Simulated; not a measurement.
# How long does r²SCAN take for TiCr2?

The system is a crystal of composition TiCr2. A run at the r²SCAN level (6 atoms, 10×10×4 k mesh) needed 35 s, on 1 thread of an Arm Neoverse V2. Every run below took under five minutes.

Cell: 6 atoms, space group P4/nmm, edges of 2.902, 2.902 and 9.433 Å, angles of 90°, 13.24 Å³ per atom. Single points with forces and stress, computed with an electronic-structure code. Settings: a 10×10×4 k mesh; no spin polarisation. Hardware for each run: 1 thread of an Arm Neoverse V2.

| Method | Basis | Gap (eV) | Pressure (GPa) | Largest force (eV/Å) | Wall time | Notes |
| --- | --- | --- | --- | --- | --- | --- |
| PBE | PAW, 420 eV | none | 0.0 | 0.002 | 86 s | also bands on a path, DOS, Bader charges, populations and fields on a grid |
| r²SCAN | PAW, 500 eV | none | −3.1 | 0.174 | 35 s |  |

No cost ratio is given, since the runs differ in settings.

The r²SCAN run was launched with `dft run input.yaml --threads 1 --pin off --max-ram 2560MiB --backend cpu --events-out ev --progress --plain --runs-dir out`.

Each time is the wall time of a single run on a host shared with other jobs, which makes it rough. The program was a development build of December 2026, and later builds may differ in speed. Results belong to these settings; their convergence is not shown here.
